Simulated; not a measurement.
# How long does CCSD(T) take for C2H5BClFO?

C2H5BClFO (SMILES CCOB(F)Cl) has 11 atoms, and is taken here as neutral and with spin multiplicity 1. A run at the CCSD(T)/def2-TZVPP level (267 basis functions) finished in 3.5 min, on 4 threads of an AMD EPYC 7B13 (Zen 3). Every run below took under five minutes.

Neighbour distances include: B–Cl 1.77 Å, C–O 1.42 Å, B–F 1.32 Å, B–O 1.33 Å. Single points, computed with an electronic-structure code. Each run used 4 threads of an AMD EPYC 7B13 (Zen 3).

| Method | Basis | Energy (hartree) | Correlation energy (hartree) | HOMO–LUMO gap (eV) | Dipole (D) | Wall time | Notes |
| --- | --- | --- | --- | --- | --- | --- | --- |
| LDA | def2-TZVPP (267 functions) | −735.94897 | – | 7.09 | – | 1.5 s |  |
| BLYP-D4 | def2-TZVPP (267 functions) | −739.56302 | – | 7.24 | – | 2.0 s |  |
| B97M-V | def2-TZVPP (267 functions) | −739.46333 | – | 8.18 | – | 7.0 s |  |
| r²SCAN-D4 | def2-TZVPP (267 functions) | −739.45536 | – | 8.00 | 2.55 | 4.1 s | also forces |
| CAM-B3LYP-D4 | def2-TZVPP (267 functions) | −739.54261 | – | 12.24 | – | 3.2 s |  |
| HSE06-D4 | def2-TZVPP (267 functions) | −739.15158 | – | 9.00 | – | 3.2 s |  |
| PBE0-D4 | def2-TZVPP (267 functions) | −739.17360 | – | 9.79 | – | 2.8 s |  |
| PBE-QIDH | def2-TZVPP (267 functions) | −739.05011 | – | – | – | 5.5 s | 10 frozen orbitals |
| MP2 | def2-QZVPP (505 functions) | −738.65311 | −1.20220 | – | – | 23 s | 10 frozen orbitals |
| RPA@PBE | def2-TZVPP (267 functions) | −739.12674 | −1.76837 | – | – | 4.8 s | 10 frozen orbitals |
| CCSD(T) | def2-TZVPP (267 functions) | −738.62116 | −1.19576 | – | – | 3.5 min | 10 frozen orbitals |

On like hardware and at like settings, PBE-QIDH/def2-TZVPP took about 3.7 times as long as LDA/def2-TZVPP, RPA@PBE/def2-TZVPP about 3.2 times and CCSD(T)/def2-TZVPP about 140 times. No ratio to LDA/def2-TZVPP is drawn for r²SCAN-D4/def2-TZVPP or MP2/def2-QZVPP, since the runs differ in settings.

The CCSD(T)/def2-TZVPP run was launched with `dft run in.yaml --threads 4 --pin off --events-out ev --progress --plain --max-ram 10444MiB`.

Each time is the wall time of a single run on a host shared with other jobs, which makes it rough. The program was a development build of December 2026, and later builds may differ in speed. Unless noted, its times include a search for a lower state from other starts. Results belong to these settings; their convergence is not shown here.
